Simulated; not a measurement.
Timings for TaWSe4: PBE, r²SCAN and more

The system is a crystal of composition TaWSe4. A run at the r²SCAN level (6 atoms, 12×12×4 k mesh) finished in 11 min, on 1 thread of an Arm Neoverse N1.

Cell: 6 atoms, space group P-6m2, edges of 3.398, 3.398 and 14.671 Å, angles of 90°, 90° and 120°, 24.46 Å³ per atom. Single points with forces, stress, bands on a path, DOS, Bader charges, populations and fields on a grid, computed with an electronic-structure code. Settings: a 12×12×4 k mesh; no spin polarisation. Hardware for each run: 1 thread of an Arm Neoverse N1.

Method  Basis        Gap (eV)  Pressure (GPa)  Largest force (eV/Å)  Wall time
LDA     PAW, 420 eV  none      −5.9            0.613                 7.0 min
PBE     PAW, 420 eV  none      0.0             0.002                 7.5 min
r²SCAN  PAW, 500 eV  none      −1.6            0.303                 11 min

No ratio to PBE is drawn for r²SCAN, since the runs differ in settings.

The r²SCAN run was launched with:
    dft run input.yaml --threads 1 --pin off --max-ram 2560MiB --backend cpu --events-out ev --progress --plain --runs-dir out

Times are wall-clock times, each measured once on a host shared with other jobs, which makes it rough. The program was a development build of December 2026, and later builds may differ in speed. Results belong to these settings; their convergence is not shown here.
